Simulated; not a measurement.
# What PBE and CCSD(T) cost for C2H2FSi

C2H2FSi has 6 atoms, and is taken here with a charge of −1 and with spin multiplicity 1. A run at the CCSD(T)/def2-TZVPPD level (196 basis functions) took 64 s, on 2 threads of an Arm Neoverse V2. Every run below took under five minutes.

Neighbour distances: Si–C 1.64 Å, C–F 1.35 Å, C–H 1.11 Å. No bond of normal length joins CH2 and CFSi, which come within 1.89 Å. Single points, computed with an electronic-structure code. Settings: def2-TZVPPD (196 functions). Each one ran with 2 threads of an Arm Neoverse V2.
- PBE-D4: 2.1 s; energy −466.26614 hartree
- r²SCAN-D4: 4.6 s; energy −466.48280 hartree
- B3LYP-D4: 3.5 s; energy −466.63345 hartree
- PBE0-D4: 3.1 s; energy −466.28152 hartree, HOMO–LUMO gap 3.53 eV
- ωB97M-V: 11 s; energy −466.52576 hartree
- CCSD(T) (8 frozen orbitals): 64 s; energy −465.83845 hartree, correlation energy −0.75136 hartree

At the same numerical settings on the same kind of machine, r²SCAN-D4 took about 2.2 times as long as PBE-D4, ωB97M-V about 5.2 times and CCSD(T) about 30 times.

The CCSD(T) run was launched with `dft run in.yaml --threads 2 --pin off --events-out ev --progress --plain --max-ram 4352MiB`.

Each time is the wall time of a single run on a host shared with other jobs, which makes it rough. The program was a development build of December 2026, and later builds may differ in speed. Unless noted, its times include a search for a lower state from other starts. The results hold for the settings shown, and need not be converged.
